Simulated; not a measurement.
# C4H3FN2O: results and run times by method

C4H3FN2O (SMILES O=Cc1c[nH]nc1F) has 11 atoms, and is taken here as neutral and with spin multiplicity 1. A run at the CCSD(T)/def2-SVP level (127 basis functions) finished in 74 s, on 2 threads of an Arm Neoverse N1. Every run below took under five minutes.

Neighbour distances include: C–F 1.32 Å, C–O 1.21 Å, N–N 1.35 Å, C–N 1.32 to 1.35 Å. Single points, computed with an electronic-structure code. Hardware for each run: 2 threads of an Arm Neoverse N1.
- MP2 (def2-TZVPP, 290 functions; 8 frozen orbitals): 22 s; energy −438.03955 hartree, correlation energy −1.49072 hartree
- CCSD(T) (def2-SVP, 127 functions; 8 frozen orbitals): 74 s; energy −437.30296 hartree, correlation energy −1.26704 hartree

No ratio is drawn from the two times, since the runs differ in settings.

Another geometry was used too. Neighbour distances include: C–F 1.32 Å, C–O 1.20 Å, N–N 1.34 Å, C–N 1.31 to 1.34 Å. Single point, computed with an electronic-structure code. Settings: def2-SVP (127 functions); no search from other starts. r²SCAN-D4 took 4.8 s on 2 threads of an Arm Neoverse N1. Result: energy −438.21536 hartree.

The CCSD(T)/def2-SVP run was launched with `dft run input.yaml --threads 2 --pin off --max-ram 4350MiB --events-out events.jsonl --progress --plain --runs-dir runs`.

Times are wall-clock times, each measured once on a shared host, where other jobs can slow it. The program was a development build of December 2026, and later builds may differ in speed. Unless noted, its times include a search for a lower state from other starts. Results belong to these settings; their convergence is not shown here.
